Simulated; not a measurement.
# LiFeAs at 2 levels of theory: results, times and hardware

The system is a crystal of composition LiFeAs. A relaxation of cell and atoms at the r²SCAN level (6 atoms, 10×10×6 k mesh) finished in 5.4 min, on 4 threads of an Intel Xeon Platinum 8259CL (Cascade Lake). Every run below took under ten minutes.

Starting cell: 6 atoms, space group P4/nmm, edges of 3.768, 3.768 and 6.315 Å, angles of 90°, 14.94 Å³ per atom. Relaxations of cell and atoms, run with an electronic-structure code. Settings: a 10×10×6 k mesh.

| Method | Basis | Relaxed volume (Å³/atom) | Gap (eV) | Wall time | Hardware | Notes |
| --- | --- | --- | --- | --- | --- | --- |
| PBE | PAW, 420 eV | 14.57 | none | 57 s | 2 threads, Arm Neoverse V2 | no spin polarisation |
| r²SCAN | PAW, 500 eV | 15.50 | none | 5.4 min | 4 threads, Intel Xeon Platinum 8259CL (Cascade Lake) | spin-polarised; also populations and fields on a grid |

No ratio is drawn from the two times, since the runs differ in hardware and settings.

The r²SCAN run was launched with `dft run input.yaml --threads 4 --pin off --max-ram 10240MiB --backend cpu --events-out ev --progress --plain --runs-dir out`.

Times are wall-clock times, each measured once on a host shared with other jobs, which makes it rough. The program was a development build of December 2026, and later builds may differ in speed. With spin, its times can include a search for a lower state. Some runs may not have reached the lowest state. Results belong to these settings; their convergence is not shown here.
